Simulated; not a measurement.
W3O8 at 3 levels of theory: results, times and hardware

W3O8 has 11 atoms, and is taken here with a charge of +1 and with spin multiplicity 2. A run at the PBE0-D4/def2-TZVP level (368 basis functions) needed 43 s, on 4 threads of an Arm Neoverse V2.

Neighbour distances: W–W 3.09 to 3.35 Å, W–O 1.70 to 1.98 Å. Single points, run with an electronic-structure code. Settings: def2-TZVP (368 functions); unrestricted; no search from other starts; core potential. Each run used 4 threads of an Arm Neoverse V2.

Method     Energy (hartree)  Wall time  Notes
PBE-D4     −803.12632        18 s       started from an earlier run
r²SCAN-D4  −803.39400        38 s       started from an earlier run
PBE0-D4    −802.83990        43 s

No ratio to PBE-D4 is drawn for r²SCAN-D4 or PBE0-D4, because of different settings or a start from an earlier run.

The PBE0-D4 run was launched with:
    dft run in.yaml --threads 4 --pin off --events-out ev --progress --plain --max-ram 6963MiB

Times are wall-clock times, each measured once on a host shared with other jobs, which makes it rough. The program was a development build of December 2026, and later builds may differ in speed. The results hold for the settings shown, and need not be converged.
